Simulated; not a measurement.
# How long does CCSDTQ take for GeAsH?

GeAsH has 3 atoms, and is taken here as neutral and with spin multiplicity 3, which need not be its ground state. A run at the CCSDTQ/cc-pVDZ level (59 basis functions) needed 56 s, on one NVIDIA H100 GPU and 2 threads of an AMD EPYC 7R13 (Zen 3). Every run below took under a minute.

Neighbour distances: Ge–As 2.43 Å, Ge–H 1.60 Å. Single points, computed with an electronic-structure code.

| Method | Basis | Energy (hartree) | Correlation energy (hartree) | Dipole (D) | Wall time | Hardware | Notes |
| --- | --- | --- | --- | --- | --- | --- | --- |
| PBE | cc-pVTZ (100 functions) | −4312.84254 | – | – | 12 s | 1 thread, AMD EPYC 7R13 (Zen 3) | unrestricted |
| r²SCAN | cc-pVTZ (100 functions) | −4313.47117 | – | 0.38 | 36 s | 1 thread, AMD EPYC 7R13 (Zen 3) | unrestricted; also forces |
| HF | cc-pVTZ (100 functions) | −4310.20002 | – | – | 14 s | 1 thread, AMD EPYC 7R13 (Zen 3) | unrestricted |
| B3LYP | cc-pVTZ (100 functions) | −4313.58488 | – | – | 10 s | 1 thread, AMD EPYC 7R13 (Zen 3) | unrestricted |
| ωB97M-V | cc-pVTZ (100 functions) | −4313.25203 | – | 0.47 | 24 s | 1 thread, AMD EPYC 7R13 (Zen 3) | unrestricted; also forces |
| ωB97X-V | cc-pVTZ (100 functions) | −4313.08337 | – | – | 18 s | 1 thread, AMD EPYC 7R13 (Zen 3) | unrestricted |
| B2PLYP | cc-pVTZ (100 functions) | −4312.66734 | – | – | 12 s | 1 thread, AMD EPYC 7R13 (Zen 3) | 28 frozen orbitals; unrestricted |
| RPA@PBE | cc-pVTZ (100 functions) | −4310.52626 | −0.37524 | – | 21 s | 1 thread, AMD EPYC 7R13 (Zen 3) | 28 frozen orbitals; unrestricted |
| CCSD(T) | cc-pVTZ (100 functions) | −4310.42155 | −0.22841 | – | 56 s | 1 thread, AMD EPYC 7R13 (Zen 3) | 28 frozen orbitals; restricted open-shell; also forces |
| CCSDT(Q) | cc-pVTZ (100 functions) | −4310.42390 | −0.22388 | – | 14 s | 1 × NVIDIA H100 + 2 threads, AMD EPYC 7R13 (Zen 3) | 28 frozen orbitals; unrestricted |
| CCSDTQ | cc-pVDZ (59 functions) | −4310.23705 | −0.18696 | – | 56 s | 1 × NVIDIA H100 + 2 threads, AMD EPYC 7R13 (Zen 3) | 28 frozen orbitals; restricted open-shell |

No ratio to PBE/cc-pVTZ is drawn for the higher levels, because of different hardware or settings or searches for a lower state. ⟨S²⟩ of the unrestricted determinant reaches 2.26, against 2.00 for a pure spin state. The T1 diagnostic reaches 0.088, so coupled cluster is less dependable here than usual.

Another geometry was used too. Neighbour distances: Ge–As 2.09 Å, Ge–H 1.53 Å. Single points, computed with an electronic-structure code. Settings: cc-pVDZ (59 functions). Hardware for each run: 1 thread of an AMD EPYC.

| Method | Energy (hartree) | Wall time | Notes |
| --- | --- | --- | --- |
| PBE | −4312.64738 | 24 s | unrestricted |
| MRCISD+Q(10,6) | −4310.17378 | 37 s | frozen core; restricted open-shell |

No cost ratio is given, since the runs differ in settings.

The CCSDTQ/cc-pVDZ run was launched with `dft run in.yaml --threads 2 --pin off --events-out ev --progress --plain --max-ram 24576MiB --backend cuda --devices 0, --max-vram 18GiB`.

Each time is the wall time of a single run on a shared host, where other jobs can slow it. Other jobs may have used the GPU too. The times of the program are those of a development build of December 2026. Unless noted, its times include a search for a lower state from other starts. The results hold for the settings shown, and need not be converged.
